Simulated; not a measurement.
# The cost of calculations on MgAlH

MgAlH has 3 atoms, and is taken here as neutral and with spin multiplicity 5, which need not be its ground state. A run at the CCSD(T)/def2-QZVPP level (163 basis functions) finished in 8.5 s, on 4 threads of an Arm Neoverse V1. Every run below took under a minute.

Neighbour distances: Mg–Al 2.68 Å, Al–H 1.61 Å. Single points, computed with an electronic-structure code. Settings: def2-QZVPP (163 functions); unrestricted.

| Method | Energy (hartree) | Correlation energy (hartree) | Wall time | Hardware | Notes |
| --- | --- | --- | --- | --- | --- |
| BLYP | −442.94908 | – | 4.7 s | 1 thread, Arm Neoverse V1 |  |
| PBE | −442.69071 | – | 3.6 s | 1 thread, Arm Neoverse V1 |  |
| B97M-V | −442.84062 | – | 14 s | 1 thread, Arm Neoverse V1 |  |
| r²SCAN | −442.90474 | – | 9.0 s | 1 thread, Arm Neoverse V1 |  |
| HF | −442.00231 | – | 3.3 s | 1 thread, Arm Neoverse V1 |  |
| B3LYP | −442.98244 | – | 6.0 s | 1 thread, Arm Neoverse V1 |  |
| PBE0 | −442.73094 | – | 5.5 s | 1 thread, Arm Neoverse V1 |  |
| ωB97M-V | −442.89303 | – | 17 s | 1 thread, Arm Neoverse V1 |  |
| B2PLYP | −442.70427 | – | 8.5 s | 1 thread, Arm Neoverse V1 | 10 frozen orbitals |
| CCSD(T) | −442.08365 | −0.08133 | 8.5 s | 4 threads, Arm Neoverse V1 | 10 frozen orbitals |

No ratio to PBE is drawn for the higher levels, because of different hardware or searches for a lower state.

The CCSD(T) run was launched with `dft run in.yaml --threads 4 --pin off --events-out ev --progress --plain --max-ram 9574MiB`.

Times are wall-clock times, each measured once on a host shared with other jobs, which makes it rough. The times of the program are those of a development build of December 2026. Unless noted, its times include a search for a lower state from other starts. The results hold for the settings shown, and need not be converged.
